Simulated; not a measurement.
# CH5NSZn at 2 levels of theory: results, times and hardware

CH5NSZn (SMILES C[S][Zn][NH2]) has 9 atoms, and is taken here as neutral and with spin multiplicity 3, which need not be its ground state. A run at the PBE0/def2-TZVPD level (216 basis functions) took 43 s, on 2 threads of an Arm Neoverse V2. Every run below took under a minute.

Neighbour distances include: Zn–S 2.18 Å, Zn–N 1.83 Å, C–S 1.85 Å, N–H 1.02 Å. Single point, computed with an electronic-structure code. Settings: def2-TZVPD (216 functions); unrestricted. PBE0 took 43 s on 2 threads of an Arm Neoverse V2. Result: energy −2272.88142 hartree.

Another geometry was used too. Neighbour distances include: Zn–S 2.26 Å, Zn–N 1.86 Å, C–S 1.83 Å, N–H 1.01 Å. Single point, computed with an electronic-structure code. Settings: def2-SVP (102 functions); unrestricted; no search from other starts. r²SCAN-D4 took 4.2 s on 2 threads of an Arm Neoverse V2. Result: energy −2272.80166 hartree.

The PBE0/def2-TZVPD run was launched with `dft run input.yaml --threads 2 --pin off --max-ram 4350MiB --events-out events.jsonl --progress --plain --runs-dir runs`.

Each time is the wall time of a single run on a shared host, where other jobs can slow it. The program was a development build of December 2026, and later builds may differ in speed. Unless noted, its times include a search for a lower state from other starts. The results hold for the settings shown, and need not be converged.
